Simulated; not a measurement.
# C8H14: results and run times by method

C8H14 (SMILES CCC1=CCCCC1) has 22 atoms, and is taken here as neutral and with spin multiplicity 1. A run at the CCSD(T)/def2-TZVPP level (444 basis functions) took 32 s, on one NVIDIA H100 GPU and 2 threads of an AMD EPYC 7R13 (Zen 3). Every run below took under a minute.

Neighbour distances: C–C 1.33 to 1.53 Å, C–H 1.09 to 1.10 Å. Single points, computed with an electronic-structure code. Hardware for each run: one NVIDIA H100 GPU and 2 threads of an AMD EPYC 7R13 (Zen 3).

| Method | Basis | Energy (hartree) | Correlation energy (hartree) | HOMO–LUMO gap (eV) | Dipole (D) | Wall time | Notes |
| --- | --- | --- | --- | --- | --- | --- | --- |
| BLYP-D4 | def2-TZVPP (444 functions) | −313.24534 | – | 5.13 | – | 4.7 s |  |
| revPBE-D4 | def2-TZVPP (444 functions) | −313.35166 | – | 5.18 | – | 4.9 s |  |
| B97M-V | def2-TZVPP (444 functions) | −313.40636 | – | 5.62 | – | 7.5 s |  |
| r²SCAN-D4 | def2-TZVPP (444 functions) | −313.19802 | – | 5.60 | 0.27 | 6.0 s | also forces |
| HSE06-D4 | def2-TZVPP (444 functions) | −312.99994 | – | 6.44 | – | 2.9 s |  |
| LC-ωPBE | def2-TZVPP (444 functions) | −313.19257 | – | 12.08 | – | 3.6 s |  |
| PBE0-D4 | def2-TZVPP (444 functions) | −313.02096 | – | 7.21 | – | 4.6 s |  |
| PBE-QIDH | def2-TZVPP (444 functions) | −312.96359 | – | – | – | 8.5 s | 8 frozen orbitals |
| MP2 | def2-QZVPP (876 functions) | −312.65935 | −1.44189 | – | – | 18 s | 8 frozen orbitals |
| RPA@PBE | def2-TZVPP (444 functions) | −313.38532 | −2.25551 | – | – | 5.5 s | 8 frozen orbitals |
| CCSD(T) | def2-TZVPP (444 functions) | −312.69483 | −1.49138 | – | – | 32 s | 8 frozen orbitals |

No ratio to BLYP-D4/def2-TZVPP is drawn for the higher levels, because of different settings or a GPU on a shared host.

The CCSD(T)/def2-TZVPP run was launched with `dft run in.yaml --threads 2 --pin off --events-out ev --progress --plain --max-ram 32768MiB --backend cuda --devices 0, --max-vram 18GiB`.

Times are wall-clock times, each measured once on a shared host, where other jobs can slow it. Other jobs may have used the GPU too. The program was a development build of December 2026, and later builds may differ in speed. Unless noted, its times include a search for a lower state from other starts. Results belong to these settings; their convergence is not shown here.
